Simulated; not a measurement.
# How long does B3LYP take for C2H6F2Si?

C2H6F2Si has 11 atoms, and is taken here with a charge of +1 and with spin multiplicity 2. A run at the B3LYP-D3(BJ)-ATM/def2-TZVPP level (250 basis functions) finished in 13 s, on 4 threads of an Arm Neoverse V2. Every run below took under five minutes.

Neighbour distances include: Si–C 1.89 Å, C–F 1.36 Å, C–C 1.50 Å, Si–H 1.48 to 1.49 Å. Single points, computed with an electronic-structure code. Settings: unrestricted. Each run used 4 threads of an Arm Neoverse V2.

| Method | Basis | Energy (hartree) | Wall time | Notes |
| --- | --- | --- | --- | --- |
| BLYP | aug-cc-pVTZ (372 functions) | −568.65423 | 1.8 min |  |
| PBE0-DH | STO-3G (35 functions) | −561.02213 | 2.8 s | 9 frozen orbitals; also forces |

No ratio is drawn from the two times, since the runs differ in settings.

Another geometry was used too. Neighbour distances: C–C 1.87 Å. No bond of normal length joins its 10 pieces, which come within 1.37 Å. The geometry need not be a minimum. Single point with forces, run with an electronic-structure code. Settings: def2-TZVPP (250 functions); unrestricted. B3LYP-D3(BJ)-ATM took 13 s on 4 threads of an Arm Neoverse V2. Result: energy −568.42579 hartree.

The B3LYP-D3(BJ)-ATM/def2-TZVPP run was launched with `dft run in.yaml --threads 4 --pin off --events-out ev --progress --plain --max-ram 10444MiB`.

Each time is the wall time of a single run on a shared host, where other jobs can slow it. The times of the program are those of a development build of December 2026. Unless noted, its times include a search for a lower state from other starts. Results belong to these settings; their convergence is not shown here.
